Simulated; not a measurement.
# C2H4ClMg at 4 levels of theory: results, times and hardware

C2H4ClMg (SMILES C[CH][Mg][Cl]) has 8 atoms, and is taken here as neutral and with spin multiplicity 2. A run at the CCSD(T)/def2-SVP level (84 basis functions) finished in 15 s, on 2 threads of an Arm Neoverse V1. Every run below took under a minute.

Neighbour distances: Mg–Cl 2.21 Å, Mg–C 2.05 Å, C–C 1.50 Å, C–H 1.10 to 1.11 Å. Single points, computed with an electronic-structure code. Settings: unrestricted. Hardware for each run: 2 threads of an Arm Neoverse V1.
- PBE0 (def2-TZVPD, 191 functions; also forces): 7.8 s; energy −738.59426 hartree, dipole 2.63 D
- MP2 (def2-TZVPP, 192 functions; 8 frozen orbitals): 4.2 s; energy −737.94967 hartree, correlation energy −0.70326 hartree
- CCSD(T) (def2-SVP, 84 functions; 8 frozen orbitals): 15 s; energy −737.41628 hartree, correlation energy −0.48224 hartree

No ratio to PBE0/def2-TZVPD is drawn for MP2/def2-TZVPP or CCSD(T)/def2-SVP, since the runs differ in settings.

Another geometry was used too. Neighbour distances: Mg–Cl 2.16 Å, Mg–C 2.07 Å, C–C 1.48 Å, C–H 1.09 to 1.10 Å. Single point, run with an electronic-structure code. Settings: def2-SVP (84 functions); unrestricted; no search from other starts. r²SCAN-D4 took 2.6 s on 2 threads of an Arm Neoverse V1. Result: energy −738.51337 hartree.

The CCSD(T)/def2-SVP run was launched with `dft run input.yaml --threads 2 --pin off --max-ram 4350MiB --events-out events.jsonl --progress --plain --runs-dir runs`.

Times are wall-clock times, each measured once on a shared host, where other jobs can slow it. The program was a development build of December 2026, and later builds may differ in speed. Unless noted, its times include a search for a lower state from other starts. Results belong to these settings; their convergence is not shown here.
